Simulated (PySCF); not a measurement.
# Timings for CH6Al2Cl2O: PBE, B3LYP and more

CH6Al2Cl2O (SMILES C[O][AlH-]1[Cl+][AlH2-][Cl+]1) has 12 atoms, and is taken here as neutral and with spin multiplicity 1. An NMR calculation at the B3LYP/pcSseg-1 level (160 basis functions) finished in 17 s in PySCF, on 1 thread of an Arm Neoverse V1. Every run below took under a minute.

Neighbour distances include: Al–Cl 2.31 to 2.32 Å, Al–O 1.69 Å, C–O 1.39 Å, Al–H 1.56 to 1.58 Å. NMR calculations, run with PySCF 2.14.0 (with in-house routines). Settings: pcSseg-1 (160 functions); density fitting.
- OPBE: 24 s on 1 thread of an Arm Neoverse V1; mean C shielding 131.9 ppm, mean H shielding 27.03 ppm, HOMO–LUMO gap 5.42 eV
- PBE: 22 s on 1 thread of an Arm Neoverse V1; mean C shielding 125.3 ppm, mean H shielding 26.84 ppm, HOMO–LUMO gap 5.21 eV
- B3LYP: 17 s on 1 thread of an Arm Neoverse V1; mean C shielding 125.7 ppm, mean H shielding 27.22 ppm, HOMO–LUMO gap 7.08 eV
- PBE0: 14 s on 1 thread of an Arm Neoverse V2; mean C shielding 131.5 ppm, mean H shielding 27.07 ppm, HOMO–LUMO gap 7.51 eV

At the same numerical settings on the same kind of machine, B3LYP took about 0.77 times as long as PBE. A ratio under one can come from fewer iterations or a quieter host. No ratio to PBE is drawn for PBE0, since the runs differ in hardware.

Each time is the wall time of a single run on a shared host, where other jobs can slow it. Results belong to these settings; their convergence is not shown here.
